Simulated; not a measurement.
Timings for CH6ClGaGe: BLYP, CCSD(T) and more

CH6ClGaGe (SMILES [Cl][GaH][CH2][GeH3]) has 10 atoms, and is taken here as neutral and with spin multiplicity 1. A run at the CCSD(T)/def2-TZVPP level (253 basis functions) needed 5.1 min, on 4 threads of an Arm Neoverse V1.

Neighbour distances include: Ga–Cl 2.16 Å, Ge–C 1.96 Å, Ga–C 1.95 Å, Ge–H 1.54 Å. Single points, computed with an electronic-structure code. Hardware for each run: 4 threads of an Arm Neoverse V1.

Method     Basis                       Energy (hartree)  Correlation energy (hartree)  HOMO–LUMO gap (eV)  Dipole (D)  Wall time  Notes
BLYP-D4    def2-TZVPP (253 functions)  −4503.95346       –                             4.50                –           2.7 s
revPBE-D4  def2-TZVPP (253 functions)  −4503.47098       –                             4.66                –           2.7 s
B97M-V     def2-TZVPP (253 functions)  −4502.98113       –                             5.02                –           13 s
r²SCAN-D4  def2-TZVPP (253 functions)  −4503.77766       –                             5.11                2.45        7.5 s      also forces
HSE06-D4   def2-TZVPP (253 functions)  −4503.12792       –                             5.85                –           5.5 s
LC-ωPBE    def2-TZVPP (253 functions)  −4503.18280       –                             11.33               –           3.7 s
PBE0-D4    def2-TZVPP (253 functions)  −4503.13911       –                             6.61                –           5.5 s
B2PLYP     def2-TZVPP (253 functions)  −4502.94451       –                             –                   –           8.5 s      24 frozen orbitals
MP2        def2-QZVPP (485 functions)  −4501.05612       −1.39993                      –                   –           29 s       24 frozen orbitals
RPA@PBE    def2-TZVPP (253 functions)  −4500.87813       −1.39907                      –                   –           6.0 s      24 frozen orbitals
CCSD(T)    def2-TZVPP (253 functions)  −4500.48991       −0.93067                      –                   –           5.1 min    24 frozen orbitals

With matching settings and hardware, B2PLYP/def2-TZVPP took about 3.2 times as long as BLYP-D4/def2-TZVPP, RPA@PBE/def2-TZVPP about 2.3 times and CCSD(T)/def2-TZVPP about 110 times. No ratio to BLYP-D4/def2-TZVPP is drawn for r²SCAN-D4/def2-TZVPP or MP2/def2-QZVPP, since the runs differ in settings.

The CCSD(T)/def2-TZVPP run was launched with:
    dft run in.yaml --threads 4 --pin off --events-out ev --progress --plain --max-ram 10444MiB

Times are wall-clock times, each measured once on a host shared with other jobs, which makes it rough. The times of the program are those of a development build of December 2026. Unless noted, its times include a search for a lower state from other starts. The results hold for the settings shown, and need not be converged.
